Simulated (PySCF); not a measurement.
# What OPBE and PBE0 cost for C7H8ClN

C7H8ClN (SMILES NCc1cccc(Cl)c1) has 17 atoms, and is taken here as neutral and with spin multiplicity 1. An NMR calculation at the PBE0/pcSseg-1 level (200 basis functions) finished in 30 s in PySCF, on 1 thread of an Arm Neoverse V2. Every run below took under a minute.

Neighbour distances include: C–Cl 1.73 Å, C–N 1.46 Å, C–C 1.38 to 1.51 Å, N–H 1.01 to 1.02 Å. NMR calculations with field gradients, run with PySCF 2.14.0 (with in-house routines). Settings: density fitting. Each run used 1 thread of an Arm Neoverse V2.
- OPBE (cc-pVDZ, 170 functions; also a triplet excitation): 37 s; mean C shielding 81.2 ppm, mean H shielding 27.11 ppm, HOMO–LUMO gap 4.04 eV
- PBE0 (pcSseg-1, 200 functions): 30 s; mean C shielding 60.0 ppm, mean H shielding 26.87 ppm, HOMO–LUMO gap 6.24 eV

No ratio is drawn from the two times, since the runs differ in settings.

Times are wall-clock times, each measured once on a shared host, where other jobs can slow it. Results belong to these settings; their convergence is not shown here.
